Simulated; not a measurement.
C3H3F3OS2: results and run times by method

C3H3F3OS2 (SMILES O=[SH]C(=S)CC(F)(F)F) has 12 atoms, and is taken here as neutral and with spin multiplicity 3, which need not be its ground state. A run at the PBE0/def2-SVPD level (230 basis functions) took 17 s, on 2 threads of an Intel Xeon 6975P-C (Granite Rapids). Every run below took under a minute.

Neighbour distances include: S–O 1.50 Å, C–S 1.61 to 1.85 Å, C–F 1.33 to 1.34 Å, C–C 1.49 to 1.52 Å. Single point, computed with an electronic-structure code. Settings: def2-SVPD (230 functions); unrestricted. PBE0 took 17 s on 2 threads of an Intel Xeon 6975P-C (Granite Rapids). Result: energy −1285.77808 hartree.

Another geometry was used too. Neighbour distances include: S–O 1.46 Å, C–S 1.61 to 1.87 Å, C–F 1.34 Å, C–C 1.49 to 1.53 Å. Single point, computed with an electronic-structure code. Settings: def2-SVP (149 functions); unrestricted; no search from other starts. r²SCAN-D4 took 3.9 s on 2 threads of an Intel Xeon 6975P-C (Granite Rapids). Result: energy −1286.22929 hartree.

The PBE0/def2-SVPD run was launched with:
    dft run input.yaml --threads 2 --pin off --max-ram 5220MiB --events-out events.jsonl --progress --plain --runs-dir runs

Each time is the wall time of a single run on a host shared with other jobs, which makes it rough. The times of the program are those of a development build of December 2026. Unless noted, its times include a search for a lower state from other starts. The results hold for the settings shown, and need not be converged.
